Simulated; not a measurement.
# C8H18O at 11 levels of theory: results, times and hardware

C8H18O (SMILES CCCCOC(C)(C)C) has 27 atoms, and is taken here as neutral and with spin multiplicity 1. A run at the CCSD(T)/def2-TZVPP level (531 basis functions) took 51 s, on one NVIDIA H100 GPU and 4 threads of an AMD EPYC 7R13 (Zen 3).

Neighbour distances: C–O 1.41 to 1.43 Å, C–C 1.51 to 1.52 Å, C–H 1.09 to 1.10 Å. Single points, computed with an electronic-structure code. Hardware for each run: one NVIDIA H100 GPU and 4 threads of an AMD EPYC 7R13 (Zen 3).

| Method | Basis | Energy (hartree) | Correlation energy (hartree) | HOMO–LUMO gap (eV) | Dipole (D) | Wall time | Notes |
| --- | --- | --- | --- | --- | --- | --- | --- |
| LDA | def2-TZVPP (531 functions) | −387.52499 | – | 5.86 | – | 5.0 s |  |
| BLYP-D4 | def2-TZVPP (531 functions) | −390.89582 | – | 5.84 | – | 2.9 s |  |
| B97M-V | def2-TZVPP (531 functions) | −391.05742 | – | 6.51 | – | 6.5 s |  |
| r²SCAN-D4 | def2-TZVPP (531 functions) | −390.83355 | – | 6.92 | 1.08 | 6.0 s | also forces |
| CAM-B3LYP-D4 | def2-TZVPP (531 functions) | −390.87349 | – | 10.45 | – | 3.3 s |  |
| HSE06-D4 | def2-TZVPP (531 functions) | −390.58482 | – | 7.47 | – | 5.5 s |  |
| PBE0-D4 | def2-TZVPP (531 functions) | −390.61014 | – | 8.24 | – | 5.5 s |  |
| PBE-QIDH | def2-TZVPP (531 functions) | −390.54575 | – | – | – | 4.4 s | 9 frozen orbitals |
| MP2 | def2-QZVPP (1053 functions) | −390.20702 | −1.75421 | – | – | 9.0 s | 9 frozen orbitals |
| RPA@PBE | def2-TZVPP (531 functions) | −391.08581 | −2.74047 | – | – | 9.5 s | 9 frozen orbitals |
| CCSD(T) | def2-TZVPP (531 functions) | −390.24052 | −1.80590 | – | – | 51 s | 9 frozen orbitals |

No ratio to LDA/def2-TZVPP is drawn for the higher levels, because of different settings or a GPU on a shared host.

The CCSD(T)/def2-TZVPP run was launched with `dft run in.yaml --threads 4 --pin off --events-out ev --progress --plain --max-ram 66560MiB --backend cuda --devices 0, --max-vram 37GiB`.

Times are wall-clock times, each measured once on a host shared with other jobs, which makes it rough. Other jobs may have used the GPU too. The times of the program are those of a development build of December 2026. Unless noted, its times include a search for a lower state from other starts. Results belong to these settings; their convergence is not shown here.
